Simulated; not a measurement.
# How long does r²SCAN take for CsO2?

The system is a crystal of composition CsO2. A relaxation of cell and atoms at the r²SCAN level (3 atoms, 12×12×12 k mesh) finished in 5.7 min, on 1 thread of an Arm Neoverse V2.

Starting cell: 3 atoms, space group Cmmm, edges of 4.054, 4.054 and 4.008 Å, angles of 90°, 90° and 107.5°, 20.94 Å³ per atom. Relaxations of cell and atoms, computed with an electronic-structure code. Further output: populations. Settings: a 12×12×12 k mesh; spin-polarised. Each run used 1 thread of an Arm Neoverse V2.

| Method | Basis | Relaxed volume (Å³/atom) | Gap (eV) | Net moment (μB) | Wall time |
| --- | --- | --- | --- | --- | --- |
| PBE | PAW, 420 eV | 21.97 | none | 1.00 | 6.6 min |
| r²SCAN | PAW, 500 eV | 20.99 | none | 1.00 | 5.7 min |

No ratio is drawn from the two times, since the runs differ in settings.

The r²SCAN run was launched with `dft run input.yaml --threads 1 --pin off --max-ram 2560MiB --backend cpu --events-out ev --progress --plain --runs-dir out`.

Each time is the wall time of a single run on a host shared with other jobs, which makes it rough. The times of the program are those of a development build of December 2026. With spin, its times can include a search for a lower state. Some runs may not have reached the lowest state. Results belong to these settings; their convergence is not shown here.
